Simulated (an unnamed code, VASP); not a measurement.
# NaRh at 2 levels of theory: results, times and hardware

The system is a crystal of composition NaRh. A relaxation of cell and atoms at the r²SCAN level (2 atoms, 12×12×12 k mesh) finished in 17 s in the unnamed code, on 1 thread of an Intel Xeon at 2.7 GHz.

Starting cell: 2 atoms, space group Pm-3m, edges of 3.275 Å, angles of 90°, 17.56 Å³ per atom. Relaxation of cell and atoms, computed with the unnamed code. Settings: plane waves to 500 eV with PAW; a 12×12×12 k mesh; no spin polarisation. r²SCAN took 17 s on 1 thread of an Intel Xeon at 2.7 GHz. Result: relaxed volume 16.59 Å³/atom, no gap.

Starting cell: 2 atoms, space group Pm-3m, edges of 3.266 Å, angles of 90°, 17.43 Å³ per atom. Relaxation of cell and atoms, computed with VASP 6.6.1. Settings: plane waves to 500 eV with PAW (Na_pv, Rh_pv); a 14×14×14 k mesh; no spin polarisation; PBEsol. Result: relaxed volume 16.45 Å³/atom, no gap.

A busy host probably lengthened the run of PBEsol.

The r²SCAN run was launched with `dft run input.yaml --threads 1 --pin off --max-ram 2560MiB --backend cpu --events-out ev --progress --plain --runs-dir out`.

Times are wall-clock times, each measured once on a host shared with other jobs, which makes it rough. The unnamed code was a development build of December 2026, and later builds may differ in speed. The results hold for the settings shown, and need not be converged.
